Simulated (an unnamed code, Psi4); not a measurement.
# Timings for CH6In: PBE, CCSD(T) and more

CH6In has 8 atoms, and is taken here as neutral and with spin multiplicity 2. A run at the CCSD(T)/def2-TZVPPD level (195 basis functions) took 15 min in the unnamed code, on 2 threads of an Arm Neoverse V2, building on an earlier run.

Neighbour distances: In–C 2.25 Å, In–H 1.80 Å, C–H 1.10 Å. Single points, computed with the unnamed code. Settings: unrestricted; no search from other starts; core potential; started from an earlier run. Each run used 2 threads of an Arm Neoverse V2.

| Method | Basis | Energy (hartree) | Correlation energy (hartree) | Wall time | Notes |
| --- | --- | --- | --- | --- | --- |
| PBE-D4 | def2-TZVPD (147 functions) | −231.65796 | – | 4.7 s |  |
| r²SCAN-D4 | def2-TZVPD (147 functions) | −231.76436 | – | 14 s |  |
| PBE0-D4 | def2-TZVPD (147 functions) | −231.66294 | – | 7.5 s |  |
| CCSD(T) | def2-TZVPPD (195 functions) | −230.97709 | −0.52970 | 15 min | 5 frozen orbitals |

No ratio to PBE-D4/def2-TZVPD is drawn for r²SCAN-D4/def2-TZVPD, PBE0-D4/def2-TZVPD or CCSD(T)/def2-TZVPPD, because of different settings or a start from an earlier run.

Another geometry was used too. Neighbour distances: In–C 2.29 Å, In–H 1.76 Å, C–H 1.10 Å. Single points, computed with Psi4 1.11. Settings: def2-SVP (70 functions); unrestricted; core potential. Each run used 1 thread of an Intel Xeon 6975P-C (Granite Rapids).

| Method | Energy (hartree) | Correlation energy (hartree) | Dipole (D) | Notes |
| --- | --- | --- | --- | --- |
| r²SCAN | −231.70131 | – | 3.88 | also forces |
| HSE06 | −231.60320 | – | 3.99 | also forces |
| CCSD(T) | −230.66634 | −0.30728 | – | 5 frozen orbitals |

No ratio to r²SCAN is drawn for HSE06 or CCSD(T), since the runs differ in settings.

The CCSD(T)/def2-TZVPPD run was launched with `dft run in.yaml --threads 2 --pin off --events-out ev --progress --plain --max-ram 4352MiB`.

Each time is the wall time of a single run on a shared host, where other jobs can slow it. The times of the unnamed code are those of a development build of December 2026. The results hold for the settings shown, and need not be converged.
